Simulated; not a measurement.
# The cost of calculations on MoClF5

MoClF5 has 7 atoms, and is taken here with a charge of +1 and with spin multiplicity 2. A run at the PBE0/def2-SVPD level (176 basis functions) finished in 2.2 min, on 2 threads of an Arm Neoverse V2. Every run below took under five minutes.

Neighbour distances: Mo–Cl 2.26 Å, Mo–F 1.82 to 1.83 Å. Single point, computed with an electronic-structure code. Settings: def2-SVPD (176 functions); unrestricted; core potential. PBE0 took 2.2 min on 2 threads of an Arm Neoverse V2. Result: energy −1026.19782 hartree.

Another geometry was used too. Neighbour distances: Mo–Cl 2.18 Å, Mo–F 1.74 to 1.90 Å. The geometry need not be a minimum. Single point, run with an electronic-structure code. Settings: def2-mTZVP (150 functions); unrestricted; core potential. LDA took 12 s on 4 threads of an Intel Xeon Platinum 8488C (Sapphire Rapids). Result: energy −1022.83246 hartree.

The PBE0/def2-SVPD run was launched with `dft run input.yaml --threads 2 --pin off --max-ram 5220MiB --events-out events.jsonl --progress --plain --runs-dir runs`.

Times are wall-clock times, each measured once on a host shared with other jobs, which makes it rough. The program was a development build of December 2026, and later builds may differ in speed. Unless noted, its times include a search for a lower state from other starts. Results belong to these settings; their convergence is not shown here.
